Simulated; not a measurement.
# What PBE and HSE06 cost for Cd16NS15

The system is a supercell of composition Cd16NS15 with a charge of +1 per cell. A run at the HSE06 level (32 atoms, 1×1×1 shifted k mesh) finished in 6.2 min, on 8 threads of an Arm Neoverse V1, building on an earlier run. Every run below took under ten minutes.

Cell: 32 atoms, edges of 8.328, 8.328 and 13.535 Å, angles of 90°, 90° and 120°, 25.40 Å³ per atom. Single points with forces, run with an electronic-structure code. Settings: a 1×1×1 shifted k mesh; no spin polarisation. Each run used 8 threads of an Arm Neoverse V1.

| Method | Basis | Gap (eV) | Largest force (eV/Å) | Wall time | Notes |
| --- | --- | --- | --- | --- | --- |
| PBE | PAW (an earlier set), 420 eV | 0.02 | 0.010 | 5.5 s | started from an earlier run; also populations and analysis of states |
| r²SCAN | PAW (an earlier set), 500 eV | 0.03 | 0.036 | 25 s |  |
| HSE06 | PAW (an earlier set), 420 eV | 0.38 | 0.259 | 6.2 min | started from an earlier run; also populations and analysis of states |

No ratio to PBE is drawn for r²SCAN or HSE06, because of different settings or a start from an earlier run. The gap is 0.36 eV wider with HSE06 than with PBE. At one k point in this cell, the results of HSE06 may be off.

The HSE06 run was launched with `dft run input.yaml --threads 8 --pin off --max-ram 19783MiB --backend cpu --events-out ev --progress --plain --runs-dir out`.

Times are wall-clock times, each measured once on a host shared with other jobs, which makes it rough. The program was a development build of December 2026, and later builds may differ in speed. Gaps lie between the cell's highest filled and lowest empty level on the k mesh. The 1×1×1 mesh is coarse, and a denser one would cost more. Results belong to these settings; their convergence is not shown here.
